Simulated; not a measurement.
# The cost of calculations on Ba7Ti8BO24

The system is a supercell of composition Ba7Ti8BO24. A run at the r²SCAN level (40 atoms, 1×1×1 shifted k mesh) needed 5.3 s, on one NVIDIA GB200 GPU and 8 threads of an Arm Neoverse V2.

Cell: 40 atoms, edges of 7.940 Å, angles of 90°, 12.52 Å³ per atom. Single point with forces, populations and analysis of states, computed with an electronic-structure code. Settings: plane waves to 500 eV with PAW; a 1×1×1 shifted k mesh; spin-polarised; symmetry off. r²SCAN took 5.3 s on one NVIDIA GB200 GPU and 8 threads of an Arm Neoverse V2. Result: gap 0.45 eV, largest force 0.291 eV/Å, net moment 1.00 μB.

Starting cell: 40 atoms, edges of 7.940 Å, angles of 90°, 12.52 Å³ per atom. Its atoms' positions may differ from those above. Relaxation of the atoms, run with an electronic-structure code. Further output: populations. Settings: plane waves to 420 eV with PAW; a 1×1×1 shifted k mesh; spin-polarised; symmetry off. PBEsol took 25 s on one NVIDIA GB200 GPU and 8 threads of an Arm Neoverse V2. Result: gap 0.27 eV, net moment 1.00 μB.

The r²SCAN run was launched with `dft run in.yaml --threads 8 --pin off --max-ram 118750MiB --runs-dir r --events-out ev --progress --plain --backend cuda --devices 0, --max-vram 170GiB`.

Each time is the wall time of a single run on a host shared with other jobs, which makes it rough. Other jobs may have used the GPU too. The times of the program are those of a development build of December 2026. With spin, its times can include a search for a lower state. Gaps lie between the cell's highest filled and lowest empty level on the k mesh. The 1×1×1 mesh is coarse, and a denser one would cost more. Results belong to these settings; their convergence is not shown here.
